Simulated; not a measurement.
Timings for C4H4BrF: HF and r²SCAN

C4H4BrF (SMILES C#CCC(F)Br) has 10 atoms, and is taken here as neutral and with spin multiplicity 1. A run at the r²SCAN-D4/def2-SVP level (122 basis functions) finished in 1.9 s, on 2 threads of an Intel Xeon at 2.7 GHz. Every run below took under ten seconds.

Neighbour distances: C–Br 1.97 Å, C–F 1.35 Å, C–C 1.20 to 1.52 Å, C–H 1.05 to 1.10 Å. Single points, computed with an electronic-structure code. Hardware for each run: 2 threads of an Intel Xeon at 2.7 GHz.

Method     Basis                     Energy (hartree)  Wall time  Notes
r²SCAN-D4  def2-SVP (122 functions)  −2828.10210       1.9 s      no search from other starts
HF         STO-3G (47 functions)     −2794.56125       0.39 s

No cost ratio is given, since the runs differ in settings.

The r²SCAN-D4/def2-SVP run was launched with:
    dft run input.yaml --threads 2 --pin off --max-ram 4350MiB --events-out events.jsonl --progress --plain --runs-dir runs

Times are wall-clock times, each measured once on a host shared with other jobs, which makes it rough. The program was a development build of December 2026, and later builds may differ in speed. Unless noted, its times include a search for a lower state from other starts. Results belong to these settings; their convergence is not shown here.
